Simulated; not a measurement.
# The cost of calculations on SnSiH6O4

SnSiH6O4 has 12 atoms, and is taken here as neutral and with spin multiplicity 1. A run at the r²SCAN-D4/def2-SVP level (130 basis functions) finished in 4.8 s, on 2 threads of an Arm Neoverse N1. Every run below took under ten seconds.

Neighbour distances include: Sn–Si 3.10 Å, Sn–O 1.97 Å, Si–O 1.61 to 1.63 Å, Sn–H 1.66 Å. Single points, computed with an electronic-structure code. Each run used 2 threads of an Arm Neoverse N1.

| Method | Basis | Energy (hartree) | HOMO–LUMO gap (eV) | Wall time | Notes |
| --- | --- | --- | --- | --- | --- |
| r²SCAN-D4 | def2-SVP (130 functions) | −808.05354 | 6.51 | 4.8 s | no search from other starts; core potential |
| HF | STO-3G (62 functions) | −6547.87119 | – | 1.1 s |  |

No ratio is drawn from the two times, since the runs differ in settings.

The r²SCAN-D4/def2-SVP run was launched with `dft run input.yaml --threads 2 --pin off --max-ram 6090MiB --events-out events.jsonl --progress --plain --runs-dir runs`.

Times are wall-clock times, each measured once on a host shared with other jobs, which makes it rough. The times of the program are those of a development build of December 2026. Unless noted, its times include a search for a lower state from other starts. Results belong to these settings; their convergence is not shown here.
